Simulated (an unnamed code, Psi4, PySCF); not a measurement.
# Timings for NO2: PBE, CCSD(T) and more

NO2 (SMILES [O]N=O) has 3 atoms, and is taken here as neutral and with spin multiplicity 2. A run at the CCSD(T)/def2-QZVPP level (171 basis functions) finished in 5.5 s in the unnamed code, on 4 threads of an AMD EPYC 9R45 (Zen 5).

Neighbour distances: N–O 1.18 Å. Single points, computed with the unnamed code. Settings: unrestricted.

| Method | Basis | Energy (hartree) | Correlation energy (hartree) | Wall time | Hardware | Notes |
| --- | --- | --- | --- | --- | --- | --- |
| PBE | cc-pVTZ (90 functions) | −204.96854 | – | 3.3 s | 1 thread, Arm Neoverse V2 |  |
| SVWN5 | cc-pVTZ (90 functions) | −203.69002 | – | 1.9 s | 1 thread, Arm Neoverse V2 |  |
| r²SCAN | cc-pVTZ (90 functions) | −205.06808 | – | 6.6 s | 1 thread, Arm Neoverse V2 |  |
| HF | cc-pVTZ (90 functions) | −204.11274 | – | 2.3 s | 1 thread, Arm Neoverse V2 |  |
| B3LYP | cc-pVTZ (90 functions) | −205.15569 | – | 4.2 s | 1 thread, Arm Neoverse V2 |  |
| HSE06 | cc-pVTZ (90 functions) | −204.93394 | – | 4.8 s | 1 thread, Arm Neoverse V2 |  |
| PBE0 | cc-pVTZ (90 functions) | −204.94248 | – | 4.5 s | 1 thread, Arm Neoverse V2 |  |
| PBE-QIDH | cc-pVTZ (90 functions) | −204.90257 | – | 6.9 s | 1 thread, Arm Neoverse V2 | 3 frozen orbitals |
| MP2 | cc-pVTZ (90 functions) | −204.77854 | −0.66580 | 2.3 s | 1 thread, Arm Neoverse V2 | 3 frozen orbitals |
| RPA@PBE | cc-pVTZ (90 functions) | −205.05933 | −0.98927 | 5.4 s | 1 thread, Arm Neoverse V2 | 3 frozen orbitals |
| CCSD(T) | cc-pVTZ (90 functions) | −204.79944 | −0.68669 | 16 s | 1 thread, Arm Neoverse V2 | 3 frozen orbitals |
| CCSD(T) | cc-pV(Q+d)Z (165 functions) | −204.86210 | −0.73339 | 13 s | 1 × NVIDIA H100 + 2 threads, AMD EPYC 7R13 (Zen 3) | 3 frozen orbitals |
| CCSD(T) | def2-QZVPP (171 functions) | −204.86314 | −0.73136 | 5.5 s | 4 threads, AMD EPYC 9R45 (Zen 5) | 3 frozen orbitals |
| CCSDT | STO-3G (15 functions) | −201.48312 | −0.20443 | 1.7 s | 1 thread, Arm Neoverse V1 | 3 frozen orbitals |
| CCSDT(Q) | STO-3G (15 functions) | −201.48426 | −0.20558 | 3.9 s | 1 thread, Arm Neoverse V1 | 3 frozen orbitals |
| CCSDTQ | STO-3G (15 functions) | −201.48314 | −0.20446 | 74 s | 1 thread, Arm Neoverse V1 | 3 frozen orbitals |

No ratio to PBE/cc-pVTZ is drawn for the higher levels, because of different hardware or settings or searches for a lower state. ⟨S²⟩ of the unrestricted determinant reaches 1.18, against 0.75 for a pure spin state. MP2/cc-pVTZ gives 97 % of the correlation energy of CCSD(T)/cc-pVTZ. The T1 diagnostic reaches 0.087, so coupled cluster is less dependable here than usual. A busy host probably lengthened the run of CCSD(T)/cc-pV(Q+d)Z.

The geometry is the same as above. Single points, run with Psi4 1.11. Settings: cc-pVTZ (90 functions); unrestricted.

| Method | Energy (hartree) | Correlation energy (hartree) | Dipole (D) | Notes |
| --- | --- | --- | --- | --- |
| PBE | −204.96854 | – | 0.24 | also forces |
| r²SCAN | −205.06808 | – | 0.29 | also forces |
| HF | −204.11274 | – | 0.68 | also forces |
| B3LYP | −205.15569 | – | 0.33 |  |
| B2PLYP | −205.02949 | – | – | 3 frozen orbitals; density fitting for correlation |
| MP2 | −204.77854 | −0.66580 | – | 3 frozen orbitals |
| MP3 | −204.75290 | −0.64016 | – | 3 frozen orbitals |
| CCSD | −204.76441 | −0.65167 | – | 3 frozen orbitals |

MP2 gives 102 % of the correlation energy of CCSD.

The starting geometry is the same as above. Geometry optimisations, computed with the unnamed code. Settings: def2-TZVPP (93 functions); unrestricted. Each one ran with 2 threads of an Arm Neoverse V1.

| Method | Energy (hartree) | Dipole (D) | Wall time | Notes |
| --- | --- | --- | --- | --- |
| PBE-D4 | −204.98268 | 0.24 | 4.8 s |  |
| r²SCAN-D4 | −205.07850 | 0.29 | 10 s |  |
| B3LYP-D4 | −205.16861 | 0.33 | 5.3 s |  |
| B2PLYP | −205.04057 | – | 26 s | 3 frozen orbitals |

No ratio to PBE-D4 is drawn for r²SCAN-D4, B3LYP-D4 or B2PLYP, because of possibly different numbers of steps.

The geometry is the same as at the start above. Single points, computed with PySCF 2.14.0. Settings: STO-6G (15 functions); unrestricted. Each run used 1 thread of an Arm Neoverse V1.

| Method | Energy (hartree) | Correlation energy (hartree) | Dipole (D) | Notes |
| --- | --- | --- | --- | --- |
| PBE | −204.02032 | – | 0.12 |  |
| r²SCAN | −204.16170 | – | 0.08 |  |
| PBE0 | −204.01879 | – | 0.03 |  |
| B2PLYP | −203.94561 | – | – | 3 frozen orbitals |
| MP2 | −203.40643 | −0.19805 | – | 3 frozen orbitals |
| CISD | −203.39665 | −0.18827 | – | 3 frozen orbitals |
| CCSD(T) | −203.42450 | −0.21612 | – | 3 frozen orbitals |
| CCSDT | −203.42680 | −0.21841 | – | 3 frozen orbitals |

CCSDT lies 2.30 millihartree below CCSD(T).

The CCSD(T)/def2-QZVPP run was launched with `dft run in.yaml --threads 4 --pin off --events-out ev --progress --plain --max-ram 10444MiB`.

Times are wall-clock times, each measured once on a shared host, where other jobs can slow it. Other jobs may have used the GPU too. The unnamed code was a development build of December 2026, and later builds may differ in speed. Unless noted, its times include a search for a lower state from other starts. The results hold for the settings shown, and need not be converged.
